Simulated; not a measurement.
Si2NH8OF3 at 12 levels of theory: results, times and hardware

Si2NH8OF3 has 15 atoms, and is taken here as neutral and with spin multiplicity 1. A run at the CCSD(T)/def2-TZVPP level (351 basis functions) finished in 12 s, on one NVIDIA H100 GPU and 4 threads of an AMD EPYC 7R13 (Zen 3). Every run below took under a minute.

Neighbour distances include: Si–Si 2.35 Å, Si–F 1.61 to 1.63 Å, Si–N 2.11 Å, Si–H 1.49 Å. No bond of normal length joins Si2NH6F3 and H2O, which come within 1.98 Å. The geometry need not be a minimum. Single points, run with an electronic-structure code.

Method     Basis                       Energy (hartree)  Correlation energy (hartree)  HOMO–LUMO gap (eV)  Wall time  Hardware                                            Notes
LDA        def2-TZVPP (351 functions)  −1008.48853       –                             –                   3.6 s      1 × NVIDIA H100 + 4 threads, AMD EPYC 7R13 (Zen 3)
PBE-D4     def2-TZVPP (351 functions)  −1013.01116       –                             –                   3.2 s      1 × NVIDIA H100 + 4 threads, AMD EPYC 7R13 (Zen 3)
B97M-V     def2-TZVPP (351 functions)  −1013.45503       –                             –                   4.2 s      1 × NVIDIA H100 + 4 threads, AMD EPYC 7R13 (Zen 3)
r²SCAN-D4  def2-TZVPP (351 functions)  −1013.50585       –                             –                   4.9 s      1 × NVIDIA H100 + 4 threads, AMD EPYC 7R13 (Zen 3)
HF         STO-3G (51 functions)       −997.56442        –                             –                   0.30 s     4 threads, AMD EPYC 7R13 (Zen 3)
B3LYP-D4   def2-TZVPP (351 functions)  −1013.81060       –                             –                   6.5 s      1 × NVIDIA H100 + 4 threads, AMD EPYC 7R13 (Zen 3)
PBE0-D4    def2-TZVPP (351 functions)  −1013.07406       –                             7.92                6.0 s      1 × NVIDIA H100 + 4 threads, AMD EPYC 7R13 (Zen 3)
ωB97M-V    def2-TZVPP (351 functions)  −1013.57392       –                             –                   6.0 s      1 × NVIDIA H100 + 4 threads, AMD EPYC 7R13 (Zen 3)
B2PLYP     def2-TZVPP (351 functions)  −1013.25219       –                             –                   6.0 s      1 × NVIDIA H100 + 4 threads, AMD EPYC 7R13 (Zen 3)  15 frozen orbitals
MP2        def2-QZVPP (665 functions)  −1012.25836       −1.63102                      –                   6.0 s      1 × NVIDIA H100 + 4 threads, AMD EPYC 7R13 (Zen 3)  15 frozen orbitals
RPA@PBE    def2-TZVPP (351 functions)  −1012.85196       −2.35994                      –                   8.0 s      1 × NVIDIA H100 + 4 threads, AMD EPYC 7R13 (Zen 3)  15 frozen orbitals
CCSD(T)    def2-TZVPP (351 functions)  −1012.17844       −1.59011                      –                   12 s       1 × NVIDIA H100 + 4 threads, AMD EPYC 7R13 (Zen 3)  15 frozen orbitals

No ratio to PBE-D4/def2-TZVPP is drawn for the higher levels, because of different settings or a GPU on a shared host.

The CCSD(T)/def2-TZVPP run was launched with:
    dft run in.yaml --threads 4 --pin off --events-out ev --progress --plain --max-ram 66560MiB --backend cuda --devices 0, --max-vram 37GiB

Each time is the wall time of a single run on a host shared with other jobs, which makes it rough. Other jobs may have used the GPU too. The times of the program are those of a development build of December 2026. Unless noted, its times include a search for a lower state from other starts. Results belong to these settings; their convergence is not shown here.
